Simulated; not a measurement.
# What PBE and MP2 cost for Co5

Co5 has 5 atoms, and is taken here with a charge of −1 and with spin multiplicity 11, which need not be its ground state. A run at the MP2/def2-TZVPD level (240 basis functions) took 3.4 min, on 4 threads of an Arm Neoverse V2, building on an earlier run. Every run below took under five minutes.

Neighbour distances: Co–Co 2.15 to 2.65 Å. Single points, computed with an electronic-structure code. Settings: def2-TZVPD (240 functions); unrestricted; no search from other starts; started from an earlier run. Hardware for each run: 4 threads of an Arm Neoverse V2.
- PBE-D4 (also forces): 54 s; energy −6912.89628 hartree
- r²SCAN-D4: 2.7 min; energy −6913.90911 hartree
- PBE0-D4: 3.5 min; energy −6912.71568 hartree
- MP2 (25 frozen orbitals): 3.4 min; energy −6909.53804 hartree, correlation energy −2.94590 hartree

No ratio to PBE-D4 is drawn for r²SCAN-D4, PBE0-D4 or MP2, since the runs differ in settings. The highest filled level lies above zero in at least one run, where the extra charge is then held only by the finite basis. ⟨S²⟩ of the unrestricted determinant reaches 31.51, against 30.00 for a pure spin state.

The MP2 run was launched with `dft run in.yaml --threads 4 --pin off --events-out ev --progress --plain --max-ram 4787MiB`.

Times are wall-clock times, each measured once on a shared host, where other jobs can slow it. The times of the program are those of a development build of December 2026. Results belong to these settings; their convergence is not shown here.
